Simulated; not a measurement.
# C4H12GeO at 3 levels of theory: results, times and hardware

C4H12GeO has 18 atoms, and is taken here as neutral and with spin multiplicity 3, which need not be its ground state. A run at the PBE0-D4/def2-TZVP level (275 basis functions) finished in 19 s, on 4 threads of an Arm Neoverse V1. Every run below took under a minute.

Neighbour distances include: Ge–O 1.79 Å, Ge–C 1.94 Å, C–O 1.41 Å, C–C 1.52 Å. Single points, computed with an electronic-structure code. Settings: def2-TZVP (275 functions); unrestricted; no search from other starts. Hardware for each run: 4 threads of an Arm Neoverse V1.

| Method | Energy (hartree) | Wall time | Notes |
| --- | --- | --- | --- |
| PBE-D4 | −2311.14562 | 7.5 s | started from an earlier run |
| r²SCAN-D4 | −2311.61064 | 17 s | started from an earlier run |
| PBE0-D4 | −2311.21685 | 19 s |  |

No ratio to PBE-D4 is drawn for r²SCAN-D4 or PBE0-D4, because of different settings or a start from an earlier run.

The PBE0-D4 run was launched with `dft run in.yaml --threads 4 --pin off --events-out ev --progress --plain --max-ram 4787MiB`.

Each time is the wall time of a single run on a shared host, where other jobs can slow it. The program was a development build of December 2026, and later builds may differ in speed. The results hold for the settings shown, and need not be converged.
